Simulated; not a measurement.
How long does HSE06 take for Sr32O32F?

The system is a supercell of composition Sr32O32F with a charge of +1 per cell. A run at the HSE06 level (65 atoms, 1×1×1 shifted k mesh) finished in 52 s, on one NVIDIA GB200 GPU and 8 threads of an Arm Neoverse V2. Every run below took under a minute.

Cell: 65 atoms, edges of 10.245 Å, angles of 90°, 16.55 Å³ per atom. Single points with forces, populations and analysis of states, computed with an electronic-structure code. Settings: a 1×1×1 shifted k mesh; spin-polarised; symmetry off. Each one ran with one NVIDIA GB200 GPU and 8 threads of an Arm Neoverse V2.

Method  Basis        Gap (eV)  Largest force (eV/Å)  Net moment (μB)  Wall time
r²SCAN  PAW, 500 eV  0.03      0.210                 2.00             6.8 s
HSE06   PAW, 420 eV  0.38      0.848                 2.00             52 s

No cost ratio is given, since the runs differ in settings.

The HSE06 run was launched with:
    dft run in.yaml --threads 8 --pin off --max-ram 118750MiB --runs-dir r --events-out ev --progress --plain --backend cuda --devices 0, --max-vram 170GiB

Each time is the wall time of a single run on a shared host, where other jobs can slow it. Other jobs may have used the GPU too. The program was a development build of December 2026, and later builds may differ in speed. With spin, its times can include a search for a lower state. Gaps lie between the cell's highest filled and lowest empty level on the k mesh. The results hold for the settings shown, and need not be converged.
